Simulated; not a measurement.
# Timings for TlSe: PBEsol and r²SCAN

The system is a crystal of composition TlSe. A relaxation of cell and atoms at the r²SCAN level (4 atoms, 12×12×12 k mesh) needed 9.6 min, on 2 threads of an Arm Neoverse V2.

Starting cell: 4 atoms, space group R3m, edges of 9.063 Å, angles of 26°, 31.46 Å³ per atom. Relaxation of cell and atoms, run with an electronic-structure code. Settings: plane waves to 500 eV with PAW; a 12×12×12 k mesh; no spin polarisation. r²SCAN took 9.6 min on 2 threads of an Arm Neoverse V2. Result: relaxed volume 32.17 Å³/atom, gap 0.12 eV.

Starting cell: 4 atoms, space group R3m, edges of 8.808 Å, angles of 26.5°, 30.01 Å³ per atom. Relaxation of cell and atoms, run with an electronic-structure code. Further output: fields on a grid. Settings: plane waves to 420 eV with PAW; a 12×12×12 k mesh; no spin polarisation. PBEsol took 11 min on 2 threads of an AMD EPYC (Zen 3). Result: relaxed volume 30.47 Å³/atom, gap 0.20 eV.

The r²SCAN run was launched with `dft run input.yaml --threads 2 --pin off --max-ram 5120MiB --backend cpu --events-out ev --progress --plain --runs-dir out`.

Times are wall-clock times, each measured once on a host shared with other jobs, which makes it rough. The program was a development build of December 2026, and later builds may differ in speed. Gaps are read on the k mesh, which can miss the band edges. The results hold for the settings shown, and need not be converged.
